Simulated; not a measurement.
# C4H2Li at 2 levels of theory: results, times and hardware

C4H2Li (SMILES [Li]1[C]2C3[CH][C]123) has 7 atoms, and is taken here as neutral and with spin multiplicity 2. A run at the r²SCAN-D4/def2-SVP level (75 basis functions) finished in 5.1 s, on 1 thread of an Arm Neoverse V1. Every run below took under ten seconds.

Neighbour distances: C–C 1.39 to 1.74 Å, Li–C 1.90 to 2.02 Å, C–H 1.07 to 1.08 Å. Single points, run with an electronic-structure code. Settings: unrestricted. Each run used 1 thread of an Arm Neoverse V1.

| Method | Basis | Energy (hartree) | Wall time | Notes |
| --- | --- | --- | --- | --- |
| r²SCAN-D4 | def2-SVP (75 functions) | −160.72781 | 5.1 s | no search from other starts |
| HF | STO-3G (27 functions) | −157.88785 | 0.36 s |  |

No cost ratio is given, since the runs differ in settings. ⟨S²⟩ of the unrestricted determinant reaches 1.03, against 0.75 for a pure spin state.

The r²SCAN-D4/def2-SVP run was launched with `dft run input.yaml --threads 1 --pin off --max-ram 2610MiB --events-out events.jsonl --progress --plain --runs-dir runs`.

Each time is the wall time of a single run on a host shared with other jobs, which makes it rough. The times of the program are those of a development build of December 2026. Unless noted, its times include a search for a lower state from other starts. Results belong to these settings; their convergence is not shown here.
